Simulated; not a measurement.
# Timings for Cr3Zn: PBE and r²SCAN

The system is a crystal of composition Cr3Zn. A relaxation of cell and atoms at the r²SCAN level (8 atoms, 4×4×4 k mesh) needed 43 s, on 1 thread of a virtual AMD Turin (Zen 5). Every run below took under a minute.

Starting cell: 8 atoms, space group Pm-3n, edges of 4.740 Å, angles of 90°, 13.32 Å³ per atom. Relaxations of cell and atoms, run with an electronic-structure code. Settings: a 4×4×4 k mesh; no spin polarisation.

| Method | Basis | Relaxed volume (Å³/atom) | Gap (eV) | Wall time | Hardware |
| --- | --- | --- | --- | --- | --- |
| PBE | PAW, 420 eV | 12.02 | none | 20 s | 1 thread, Intel Xeon Platinum 8259CL (Cascade Lake) |
| r²SCAN | PAW, 500 eV | 11.71 | none | 43 s | 1 thread, virtual AMD Turin (Zen 5) |

No cost ratio is given, since the runs differ in hardware and settings.

The r²SCAN run was launched with `dft run input.yaml --threads 1 --pin off --max-ram 3072MiB --backend cpu --events-out ev --progress --plain --runs-dir out`.

Times are wall-clock times, each measured once on a host shared with other jobs, which makes it rough. The times of the program are those of a development build of December 2026. The results hold for the settings shown, and need not be converged.
